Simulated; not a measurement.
# How long does B2PLYP take for IrOF?

IrOF (SMILES [O]=[Ir][F]) has 3 atoms, and is taken here as neutral and with spin multiplicity 1. A geometry optimisation at the B2PLYP/def2-TZVPP level (118 basis functions) needed 36 s, on 2 threads of an Arm Neoverse V1.

Neighbour distances at the start: Ir–F 1.80 Å, Ir–O 1.63 Å. Geometry optimisations, run with an electronic-structure code. Settings: def2-TZVPP (118 functions); core potential. Each one ran with 2 threads of an Arm Neoverse V1.

| Method | Energy (hartree) | Dipole (D) | Wall time | Notes |
| --- | --- | --- | --- | --- |
| PBE-D4 | −279.37155 | 0.04 | 8.4 s |  |
| r²SCAN-D4 | −279.44841 | 0.04 | 17 s |  |
| B3LYP-D4 | −279.50898 | 0.11 | 7.9 s |  |
| B2PLYP | −279.24933 | – | 36 s | 2 frozen orbitals |

No ratio to PBE-D4 is drawn for r²SCAN-D4, B3LYP-D4 or B2PLYP, because of possibly different numbers of steps.

The B2PLYP run was launched with `dft run input.yaml --threads 2 --pin off --max-ram 5120MiB --backend cpu --events-out ev --progress --plain --runs-dir out`.

Each time is the wall time of a single run on a shared host, where other jobs can slow it. The times of the program are those of a development build of December 2026. Unless noted, its times include a search for a lower state from other starts. The results hold for the settings shown, and need not be converged.
